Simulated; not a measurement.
# The cost of calculations on B4As3P

The system is a crystal of composition B4As3P. A run at the HSE06 level (8 atoms, 4×4×4 k mesh) finished in 47 s, on 4 threads of an Arm Neoverse V2. Every run below took under a minute.

Cell: 8 atoms, space group P-43m, edges of 4.721 Å, angles of 90°, 13.15 Å³ per atom. Single points with forces, stress and bands on a path, run with an electronic-structure code. Settings: no spin polarisation. Each one ran with 4 threads of an Arm Neoverse V2.

| Method | Basis | k mesh | Gap (eV) | Pressure (GPa) | Largest force (eV/Å) | Wall time |
| --- | --- | --- | --- | --- | --- | --- |
| PBE | PAW, 420 eV | 6×6×6 | 1.18 | 2.0 | 0.076 | 4.2 s |
| r²SCAN | PAW, 500 eV | 6×6×6 | 1.36 | 0.0 | 0.003 | 5.0 s |
| HSE06 | PAW, 420 eV | 4×4×4 | 1.85 | −1.2 | 0.001 | 47 s |
| PBE0 | PAW, 420 eV | 4×4×4 | 2.53 | −1.3 | 0.004 | 47 s |

No ratio to PBE is drawn for r²SCAN, HSE06 or PBE0, since the runs differ in settings.

Starting cell: 8 atoms, space group P-43m, edges of 4.742 Å, angles of 90°, 13.33 Å³ per atom. Relaxation of cell and atoms, computed with an electronic-structure code. Settings: plane waves to 500 eV with PAW; a 6×6×6 k mesh; no spin polarisation. r²SCAN took 13 s on 4 threads of an Arm Neoverse V2. Result: relaxed volume 13.15 Å³/atom, gap 1.36 eV.

The HSE06 run was launched with `dft run input.yaml --threads 4 --pin off --max-ram 6451MiB --backend cpu --events-out ev --progress --plain --runs-dir out`.

Times are wall-clock times, each measured once on a shared host, where other jobs can slow it. The program was a development build of December 2026, and later builds may differ in speed. Gaps are read on the k mesh, which can miss the band edges. Results belong to these settings; their convergence is not shown here.
